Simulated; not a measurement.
Timings for LuTe: LDA, r²SCAN and more

The system is a periodic cell of composition LuTe. A run at the r²SCAN level (4 atoms, 6×6×10 k mesh) took 34 s, on 2 threads of an Arm Neoverse V2. Every run below took under a minute.

Cell: 4 atoms, edges of 5.281, 5.281 and 3.721 Å, angles of 90°, 25.95 Å³ per atom. Single points with forces, stress and populations, computed with an electronic-structure code. Settings: a 6×6×10 k mesh; no spin polarisation. Hardware for each run: 2 threads of an Arm Neoverse V2.

Method  Basis        Gap (eV)  Pressure (GPa)  Wall time  Notes
LDA     PAW, 420 eV  none      −5.5            15 s
PBEsol  PAW, 420 eV  none      −3.3            15 s
r²SCAN  PAW, 500 eV  none      −0.8            34 s       also fields on a grid

No ratio to LDA is drawn for r²SCAN, since the runs differ in settings.

The r²SCAN run was launched with:
    dft run input.yaml --threads 2 --pin off --max-ram 2662MiB --backend cpu --events-out ev --progress --plain --runs-dir out

Each time is the wall time of a single run on a shared host, where other jobs can slow it. The program was a development build of December 2026, and later builds may differ in speed. Results belong to these settings; their convergence is not shown here.
